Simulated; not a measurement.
# The cost of calculations on C10H7Cl

C10H7Cl has 18 atoms, and is taken here with a charge of −1 and with spin multiplicity 2. A run at the ωB97X-V/cc-pVTZ-DK level (432 basis functions) needed 14 s, on one NVIDIA H100 GPU and 4 threads of an AMD EPYC 7R13 (Zen 3). Every run below took under five minutes.

Neighbour distances: C–Cl 1.79 Å, C–C 1.30 to 1.52 Å, C–H 1.01 to 1.15 Å. The geometry need not be a minimum. Single point with forces, run with an electronic-structure code. Settings: cc-pVTZ-DK (432 functions); unrestricted. ωB97X-V took 14 s on one NVIDIA H100 GPU and 4 threads of an AMD EPYC 7R13 (Zen 3). Result: energy −846.97868 hartree.

Another geometry was used too. Neighbour distances: C–Cl 1.73 Å, C–C 1.37 to 1.42 Å, C–H 1.08 Å. Single point, computed with an electronic-structure code. Settings: aug-cc-pVTZ (671 functions); unrestricted. PBEsol-D4 took 74 s on one NVIDIA H100 GPU and 4 threads of an AMD EPYC 7R13 (Zen 3). Result: energy −842.65313 hartree.

The ωB97X-V/cc-pVTZ-DK run was launched with `dft run in.yaml --threads 4 --pin off --events-out ev --progress --plain --max-ram 66560MiB --backend cuda --devices 0, --max-vram 37GiB`.

Each time is the wall time of a single run on a shared host, where other jobs can slow it. Other jobs may have used the GPU too. The program was a development build of December 2026, and later builds may differ in speed. Unless noted, its times include a search for a lower state from other starts. The results hold for the settings shown, and need not be converged.
